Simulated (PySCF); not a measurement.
# The cost of calculations on C7H5FO

C7H5FO (SMILES C#CC1C=COC=C1F) has 14 atoms, and is taken here as neutral and with spin multiplicity 1. An NMR calculation at the PBE0/pcSseg-1 level (178 basis functions) took 27 s in PySCF, on 1 thread of an Intel Xeon Platinum 8488C (Sapphire Rapids). Every run below took under a minute.

Neighbour distances: C–F 1.35 Å, C–O 1.36 Å, C–C 1.20 to 1.51 Å, C–H 1.05 to 1.10 Å. NMR calculations with field gradients, computed with PySCF 2.14.0 (with in-house routines). Settings: pcSseg-1 (178 functions); density fitting. Each run used 1 thread of an Intel Xeon Platinum 8488C (Sapphire Rapids).

| Method | Mean C shielding (ppm) | Mean H shielding (ppm) | HOMO–LUMO gap (eV) | Wall time | Notes |
| --- | --- | --- | --- | --- | --- |
| BP86 | 77.0 | 26.84 | 4.16 | 38 s | also a triplet excitation |
| PBE0 | 80.7 | 26.82 | 6.35 | 27 s |  |

No cost ratio is given, since the runs differ in settings.

Each time is the wall time of a single run on a shared host, where other jobs can slow it. The results hold for the settings shown, and need not be converged.
